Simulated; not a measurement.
# The cost of calculations on CBO

CBO has 3 atoms, and is taken here as neutral and with spin multiplicity 2. A run at the CCSDT(Q)/cc-pVTZ level (90 basis functions) finished in 52 s, on one NVIDIA H100 GPU and 2 threads of an AMD EPYC 7R13 (Zen 3). Every run below took under a minute.

Neighbour distances: B–O 1.21 Å, B–C 1.54 Å. The geometry need not be a minimum. Single points, run with an electronic-structure code.

| Method | Basis | Energy (hartree) | Correlation energy (hartree) | Wall time | Hardware | Notes |
| --- | --- | --- | --- | --- | --- | --- |
| PBE | cc-pVDZ (42 functions) | −137.85359 | – | 3.4 s | 1 thread, Intel Xeon Platinum 8488C (Sapphire Rapids) | unrestricted |
| r²SCAN | cc-pVDZ (42 functions) | −137.94841 | – | 4.3 s | 1 thread, Intel Xeon Platinum 8488C (Sapphire Rapids) | unrestricted |
| HF | cc-pVDZ (42 functions) | −137.30733 | – | 0.78 s | 1 thread, Intel Xeon Platinum 8488C (Sapphire Rapids) | unrestricted |
| B3LYP | cc-pVDZ (42 functions) | −138.02689 | – | 1.8 s | 1 thread, Intel Xeon Platinum 8488C (Sapphire Rapids) | unrestricted |
| HSE06 | cc-pVDZ (42 functions) | −137.84935 | – | 2.0 s | 1 thread, Intel Xeon Platinum 8488C (Sapphire Rapids) | unrestricted |
| ωB97M-V | cc-pVDZ (42 functions) | −137.98261 | – | 3.7 s | 1 thread, Intel Xeon Platinum 8488C (Sapphire Rapids) | unrestricted |
| B2PLYP | cc-pVDZ (42 functions) | −137.89746 | – | 3.4 s | 1 thread, Intel Xeon Platinum 8488C (Sapphire Rapids) | 3 frozen orbitals; unrestricted |
| MP2 | 6-31G* (45 functions) | −137.60938 | −0.31465 | 1.2 s | 1 thread, Intel Xeon Platinum 8488C (Sapphire Rapids) | 3 frozen orbitals; unrestricted |
| RPA@PBE | cc-pVDZ (42 functions) | −137.80929 | −0.53897 | 4.2 s | 1 thread, Intel Xeon Platinum 8488C (Sapphire Rapids) | 3 frozen orbitals; unrestricted |
| MRCISD+Q(3,3) | cc-pVDZ (42 functions) | −137.65776 | – | 1.5 s | 1 thread, Intel Xeon Platinum 8488C (Sapphire Rapids) | frozen core; restricted open-shell |
| CCSD(T) | cc-pVDZ (42 functions) | −137.66338 | −0.35606 | 5.5 s | 1 thread, Intel Xeon Platinum 8488C (Sapphire Rapids) | 3 frozen orbitals; unrestricted |
| CCSD(T) | cc-pVTZ (90 functions) | −137.78083 | −0.43739 | 45 s | 1 × NVIDIA H100 + 2 threads, AMD EPYC 7R13 (Zen 3) | 3 frozen orbitals; unrestricted; also forces |
| CCSDT(Q) | cc-pVTZ (90 functions) | −137.78453 | −0.44109 | 52 s | 1 × NVIDIA H100 + 2 threads, AMD EPYC 7R13 (Zen 3) | 3 frozen orbitals; unrestricted |

No ratio to PBE/cc-pVDZ is drawn for the higher levels, because of different hardware or settings or searches for a lower state. ⟨S²⟩ of the unrestricted determinant reaches 1.36, against 0.75 for a pure spin state. CCSDT(Q)/cc-pVTZ lies 3.70 millihartree below CCSD(T)/cc-pVTZ. The T1 diagnostic reaches 0.088, so coupled cluster is less dependable here than usual.

Another geometry was used too. Neighbour distances: B–O 1.21 Å, B–C 1.85 Å. The geometry need not be a minimum. Single points, computed with an electronic-structure code. Each one ran with 1 thread of an Intel Xeon Platinum 8488C (Sapphire Rapids).

| Method | Basis | Energy (hartree) | Wall time | Notes |
| --- | --- | --- | --- | --- |
| PBE | cc-pVDZ (42 functions) | −137.83192 | 2.2 s | unrestricted |
| full CI | STO-3G (15 functions) | −135.63051 | 4.1 s | 3 frozen orbitals; restricted open-shell |

No cost ratio is given, since the runs differ in settings.

The CCSDT(Q)/cc-pVTZ run was launched with `dft run in.yaml --threads 2 --pin off --events-out ev --progress --plain --max-ram 16896MiB --backend cuda --devices 0, --max-vram 18GiB`.

Each time is the wall time of a single run on a shared host, where other jobs can slow it. Other jobs may have used the GPU too. The program was a development build of December 2026, and later builds may differ in speed. Unless noted, its times include a search for a lower state from other starts. The results hold for the settings shown, and need not be converged.
